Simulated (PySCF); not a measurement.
# The cost of calculations on CHNNo

CHNNo has 4 atoms, and is taken here with a charge of +2 and with spin multiplicity 1. A run at the TPSS level (120 basis functions) took 9.6 s in PySCF, on 2 threads of an Arm Neoverse V2, building on an earlier run. Every run below took under ten seconds.

Neighbour distances: No–N 2.35 Å, C–N 1.15 Å, C–H 1.10 Å. Single points with forces, run with PySCF 2.14.0. Settings: No Stuttgart RSC 1997 with ECP60, N def2-SVP, C def2-SVP, H def2-SVP (120 functions); density fitting; started from an earlier run. Hardware for each run: 2 threads of an Arm Neoverse V2.

| Method | Energy (hartree) | HOMO–LUMO gap (eV) | Wall time |
| --- | --- | --- | --- |
| revPBE | −1041.65953 | 3.48 | 7.9 s |
| TPSS | −1041.29401 | 3.73 | 9.6 s |

No ratio is drawn from the two times, because of a start from an earlier run.

The TPSS run was launched with `OMP_NUM_THREADS=2 python run.py`.

Each time is the wall time of a single run on a shared host, where other jobs can slow it. The results hold for the settings shown, and need not be converged.
